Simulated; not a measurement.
The cost of calculations on HfNi2

The system is a crystal of composition HfNi2. A relaxation of cell and atoms at the r²SCAN level (6 atoms, 10×10×10 k mesh) took 3.7 min, on 1 thread of an Arm Neoverse V1.

Starting cell: 6 atoms, space group Fd-3m, edges of 4.883 Å, angles of 60°, 13.72 Å³ per atom. Relaxations of cell and atoms, run with an electronic-structure code. Settings: a 10×10×10 k mesh; no spin polarisation.

Method  Basis        Relaxed volume (Å³/atom)  Gap (eV)  Wall time  Hardware                                                Notes
PBE     PAW, 420 eV  13.88                     none      3.8 min    1 thread, Intel Xeon at 2.5 GHz (Skylake/Cascade Lake)
PBEsol  PAW, 420 eV  13.30                     none      1.7 min    1 thread, Arm Neoverse V1                               also fields on a grid
r²SCAN  PAW, 500 eV  13.48                     none      3.7 min    1 thread, Arm Neoverse V1                               also fields on a grid

No ratio to PBE is drawn for r²SCAN, since the runs differ in hardware and settings.

The r²SCAN run was launched with:
    dft run input.yaml --threads 1 --pin off --max-ram 2560MiB --backend cpu --events-out ev --progress --plain --runs-dir out

Each time is the wall time of a single run on a shared host, where other jobs can slow it. The program was a development build of December 2026, and later builds may differ in speed. The results hold for the settings shown, and need not be converged.
